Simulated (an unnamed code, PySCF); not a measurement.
CH6S2Si: results and run times by method

CH6S2Si (SMILES CSS[SiH3]) has 10 atoms, and is taken here as neutral and with spin multiplicity 3, which need not be its ground state. A run at the B3LYP/6-31G* level (84 basis functions) needed 28 s in the unnamed code, on 1 thread of an Arm Neoverse V2.

Neighbour distances include: S–S 2.06 Å, Si–S 2.14 Å, C–S 1.80 Å, Si–H 1.48 to 1.49 Å. Single points, computed with the unnamed code. Settings: unrestricted. Hardware for each run: 1 thread of an Arm Neoverse V2.

Method  Basis                  Energy (hartree)  Wall time
HF      3-21G (60 functions)   −1119.49847       3.3 s
B3LYP   6-31G* (84 functions)  −1127.46591       28 s

No ratio is drawn from the two times, since the runs differ in settings.

The geometry is the same as above. Single point, run with PySCF 2.14.0. Settings: def2-SVP (98 functions); unrestricted; density fitting. SVWN5 result: energy −1128.05442 hartree, dipole 2.10 D.

The B3LYP/6-31G* run was launched with:
    dft run job.yaml --threads 1 --pin off --max-ram 2610MiB --events-out events.jsonl --progress --plain --runs-dir runs

Each time is the wall time of a single run on a host shared with other jobs, which makes it rough. The unnamed code was a development build of December 2026, and later builds may differ in speed. Unless noted, its times include a search for a lower state from other starts. Results belong to these settings; their convergence is not shown here.
